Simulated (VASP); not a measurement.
# What PBE and r²SCAN cost for Li3ZrN2

The system is a crystal of composition Li3ZrN2. A run at the r²SCAN level (6 atoms, 10×10×4 k mesh) needed 58 s in VASP, with 4 MPI ranks on an Intel Xeon 6975P-C (Granite Rapids). Every run below took under five minutes.

Cell: 6 atoms, space group P4mm, edges of 3.181, 3.181 and 8.648 Å, angles of 90°, 14.58 Å³ per atom. Single points with forces and stress, run with VASP 6.6.1. Settings: plane waves to 520 eV with PAW (Li_sv, N, Zr_sv); a 10×10×4 k mesh; no spin polarisation.

| Method | Gap (eV) | Largest force (eV/Å) | Wall time | Hardware |
| --- | --- | --- | --- | --- |
| PBE | none | 0.004 | 93 s | 1 MPI rank, Intel Xeon Platinum 8259CL (Cascade Lake) |
| r²SCAN | none | 0.285 | 58 s | 4 MPI ranks, Intel Xeon 6975P-C (Granite Rapids) |

No ratio is drawn from the two times, since the runs differ in hardware and settings. A busy host probably lengthened the run of r²SCAN.

The r²SCAN run was launched with `mpirun -np 4 vasp_std > vasp.out`.

Times are wall-clock times, each measured once on a host shared with other jobs, which makes it rough. The results hold for the settings shown, and need not be converged.
